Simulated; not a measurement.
# C5H4BrFO at 3 levels of theory: results, times and hardware

C5H4BrFO (SMILES C=CC(F)=CC(=O)Br) has 12 atoms, and is taken here as neutral and with spin multiplicity 1. A run at the CCSD(T)/def2-SVP level (150 basis functions) needed 75 s, on 4 threads of an Arm Neoverse V1. Every run below took under five minutes.

Neighbour distances include: C–Br 2.00 Å, C–F 1.34 Å, C–O 1.19 Å, C–C 1.34 to 1.46 Å. Single points, computed with an electronic-structure code. Each one ran with 4 threads of an Arm Neoverse V1.

| Method | Basis | Energy (hartree) | Correlation energy (hartree) | Wall time | Notes |
| --- | --- | --- | --- | --- | --- |
| MP2 | def2-TZVPP (321 functions) | −2940.02718 | −1.53623 | 17 s | 16 frozen orbitals |
| CCSD(T) | def2-SVP (150 functions) | −2939.06832 | −1.32448 | 75 s | 16 frozen orbitals |

No cost ratio is given, since the runs differ in settings.

Another geometry was used too. Neighbour distances include: C–Br 1.98 Å, C–F 1.34 Å, C–O 1.19 Å, C–C 1.33 to 1.44 Å. Single point, computed with an electronic-structure code. Settings: def2-SVP (150 functions); no search from other starts. r²SCAN-D4 took 2.5 s on 4 threads of an Arm Neoverse V1. Result: energy −2941.34568 hartree.

The CCSD(T)/def2-SVP run was launched with `dft run input.yaml --threads 4 --pin off --max-ram 7830MiB --events-out events.jsonl --progress --plain --runs-dir runs`.

Each time is the wall time of a single run on a host shared with other jobs, which makes it rough. The program was a development build of December 2026, and later builds may differ in speed. Unless noted, its times include a search for a lower state from other starts. The results hold for the settings shown, and need not be converged.
